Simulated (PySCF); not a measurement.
# What TPSS and r²SCAN cost for C5H7Tb

C5H7Tb has 13 atoms, and is taken here as neutral and with spin multiplicity 1. A run at the r²SCAN level (138 basis functions) finished in 21 s in PySCF, on 4 threads of an Intel Xeon at 2.7 GHz, building on an earlier run.

Neighbour distances: Tb–C 2.64 to 2.68 Å, C–C 1.41 to 1.42 Å, Tb–H 2.03 Å, C–H 1.09 Å. Single points with forces, computed with PySCF 2.14.0. Settings: Tb lcecp-1-SVP with ECP54, C def2-SVP, H def2-SVP (138 functions); density fitting; 8 f electrons in the core, outside the multiplicity; started from an earlier run. Each one ran with 4 threads of an Intel Xeon at 2.7 GHz.
- TPSS: 22 s; energy −231.11969 hartree, HOMO–LUMO gap 3.06 eV, dipole 3.86 D
- r²SCAN: 21 s; energy −230.96316 hartree, HOMO–LUMO gap 3.30 eV, dipole 3.86 D

No cost ratio is given, because of a start from an earlier run.

The r²SCAN run was launched with `OMP_NUM_THREADS=4 python run.py`.

Times are wall-clock times, each measured once on a shared host, where other jobs can slow it. The results hold for the settings shown, and need not be converged.
